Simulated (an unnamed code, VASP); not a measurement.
# Timings for EuOs: PBE, HSE06 and more

The system is a crystal of composition EuOs. A run at the HSE06 level (2 atoms, 6×6×6 k mesh) needed 68 min in VASP, with 4 MPI ranks on an AMD EPYC 9R14 (Zen 4).

Cell: 2 atoms, space group Pm-3m, edges of 3.522 Å, angles of 90°, 21.85 Å³ per atom. Single points with populations, run with VASP 6.6.1. Settings: a 6×6×6 k mesh; spin-polarised.

| Method | Basis | Gap (eV) | Pressure (GPa) | Net moment (μB) | Wall time | Hardware | Notes |
| --- | --- | --- | --- | --- | --- | --- | --- |
| PBE+U | PAW (Eu, Os), 600 eV | none | −4.6 | 6.06 | 1.8 min | 1 MPI rank, AMD EPYC (Zen 5) | U = 6 eV on Eu; also fields on a grid |
| HSE06 | PAW (Eu, Os), 520 eV | none | −8.2 | 5.95 | 68 min | 4 MPI ranks, AMD EPYC 9R14 (Zen 4) |  |

No ratio is drawn from the two times, since the runs differ in hardware and settings. The time of HSE06 includes a first step with PBE, which took 16 s.

Another cell: 2 atoms, space group Pm-3m, edges of 3.456 Å, angles of 90°, 20.64 Å³ per atom. Single points with forces, stress and populations, run with the unnamed code. Settings: a 10×10×10 k mesh; spin-polarised. Each one ran with 2 threads of an Arm Neoverse V2.

| Method | Basis | Gap (eV) | Pressure (GPa) | Net moment (μB) | Notes |
| --- | --- | --- | --- | --- | --- |
| PBE | PAW, 420 eV | none | 0.0 | 5.79 |  |
| r²SCAN | PAW, 500 eV | none | −0.7 | 5.79 | also fields on a grid |

Each step of the HSE06 run was launched with `mpirun -np 4 vasp_std > vasp.out`.

Times are wall-clock times, each measured once on a shared host, where other jobs can slow it. The unnamed code was a development build of December 2026. The results hold for the settings shown, and need not be converged.
